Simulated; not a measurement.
# How long does B3LYP take for InSiNH6O?

InSiNH6O (SMILES N[SiH2][InH][OH]) has 10 atoms, and is taken here as neutral and with spin multiplicity 1. A geometry optimisation at the B3LYP/def2-SVP level (102 basis functions) took 56 s, on 2 threads of an Intel Xeon 6975P-C (Granite Rapids). Every run below took under a minute.

Neighbour distances at the start include: In–Si 2.49 Å, In–O 2.53 Å, Si–N 1.72 Å, In–H 0.48 Å. Geometry optimisations, computed with an electronic-structure code. Settings: def2-SVP (102 functions); core potential.

| Method | Energy (hartree) | Dipole (D) | Wall time | Hardware |
| --- | --- | --- | --- | --- |
| PBE-D4 | −612.78225 | 2.48 | 41 s | 4 threads, Arm Neoverse V1 |
| B3LYP | −613.16755 | 0.71 | 56 s | 2 threads, Intel Xeon 6975P-C (Granite Rapids) |

No cost ratio is given, since the runs differ in hardware and settings.

The B3LYP run was launched with `dft run input.yaml --threads 2 --pin off --max-ram 3072MiB --backend cpu --events-out ev --progress --plain --runs-dir out`.

Times are wall-clock times, each measured once on a shared host, where other jobs can slow it. The program was a development build of December 2026, and later builds may differ in speed. Unless noted, its times include a search for a lower state from other starts. The results hold for the settings shown, and need not be converged.
